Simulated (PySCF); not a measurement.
# Timings for C3H8Ge2: ωB97X and PBE0

C3H8Ge2 (SMILES C#[C][GeH2][CH2][GeH3]) has 13 atoms, and is taken here as neutral and with spin multiplicity 1. An NMR calculation at the PBE0/pcSseg-1 level (173 basis functions) took 36 s in PySCF, on 1 thread of an Arm Neoverse N1.

Neighbour distances: Ge–C 1.90 to 1.97 Å, C–C 1.20 Å, Ge–H 1.49 to 1.51 Å, C–H 1.05 to 1.09 Å. NMR calculations, run with PySCF 2.14.0 (with in-house routines). Settings: pcSseg-1 (173 functions); density fitting; continuum solvent, methanol. Hardware for each run: 1 thread of an Arm Neoverse N1.

| Method | Mean C shielding (ppm) | Mean H shielding (ppm) | HOMO–LUMO gap (eV) | Wall time |
| --- | --- | --- | --- | --- |
| PBE0 | 125.8 | 28.87 | 8.24 | 36 s |
| ωB97X | 128.7 | 29.06 | 12.66 | 69 s |

No ratio is drawn from the two times, since the runs differ in settings.

Times are wall-clock times, each measured once on a shared host, where other jobs can slow it. Results belong to these settings; their convergence is not shown here.
